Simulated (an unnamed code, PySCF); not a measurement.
Si2H4: results and run times by method

Si2H4 (SMILES [SiH2]=[SiH2]) has 6 atoms, and is taken here as neutral and with spin multiplicity 1. A run at the CCSD(T)/def2-TZVPD level (122 basis functions) finished in the unnamed code, on 4 threads of an Arm Neoverse V1, building on an earlier run.

Neighbour distances: Si–Si 2.20 Å, Si–H 1.47 Å. Single points, run with PySCF 2.14.0. Settings: STO-3G (22 functions). Hardware for each run: 1 thread of an Arm Neoverse V1.

Method    Energy (hartree)  Correlation energy (hartree)  HOMO–LUMO gap (eV)  Wall time  Notes
PBE       −574.24460        –                             2.84                3.3 s
SVWN5     −572.16172        –                             2.81                2.2 s
r²SCAN    −574.52508        –                             3.06                4.2 s
B3LYP     −574.58211        –                             4.13                3.3 s
M06-2X    −574.57710        –                             6.13                4.5 s
PBE0      −574.32835        –                             4.46                2.9 s
B2PLYP    −574.27214        –                             –                   3.3 s      10 frozen orbitals
MP2       −573.50822        −0.09677                      –                   0.87 s     10 frozen orbitals
CISD      −573.54032        −0.12886                      –                   0.87 s     10 frozen orbitals
CCSD(T)   −573.55689        −0.14543                      –                   0.99 s     10 frozen orbitals
CCSDT     −573.55754        −0.14609                      –                   1.1 s      10 frozen orbitals
CCSDT(Q)  −573.55791        −0.14645                      –                   1.6 s      10 frozen orbitals
CCSDTQ    −573.55797        −0.14651                      –                   24 s       10 frozen orbitals

At the same numerical settings on the same kind of machine, B3LYP took about as long as PBE, B2PLYP about as long and CCSDTQ about 7.2 times as long. No ratio to PBE is drawn for some of the others, because of a very short run. CCSDTQ lies 1.08 millihartree below CCSD(T).

Another geometry was used too. Neighbour distances: Si–Si 2.17 Å, Si–H 1.49 Å. Single points, computed with the unnamed code. Settings: no search from other starts; started from an earlier run. Each one ran with 4 threads of an Arm Neoverse V1.

Method     Basis                       Energy (hartree)  Correlation energy (hartree)  HOMO–LUMO gap (eV)  Notes
revPBE-D4  def2-TZVP (98 functions)    −581.22965        –                             2.43
r²SCAN-D4  def2-TZVP (98 functions)    −581.27621        –                             2.67
HF         def2-TZVP (98 functions)    −580.13107        –                             8.37
B3LYP-D4   def2-TZVP (98 functions)    −581.38691        –                             3.58
MP2        def2-TZVP (98 functions)    −580.36409        −0.23302                      –                   10 frozen orbitals
RPA@PBE    def2-TZVP (98 functions)    −580.57340        −0.47527                      –                   10 frozen orbitals
CCSD(T)    def2-TZVPD (122 functions)  −580.42395        −0.29258                      –                   10 frozen orbitals

No ratio to revPBE-D4/def2-TZVP is drawn for the higher levels, because of different settings or a start from an earlier run.

The CCSD(T)/def2-TZVPD run was launched with:
    dft run in.yaml --threads 4 --pin off --events-out ev --progress --plain --max-ram 3916MiB

Each time is the wall time of a single run on a shared host, where other jobs can slow it. The unnamed code was a development build of December 2026. Results belong to these settings; their convergence is not shown here.
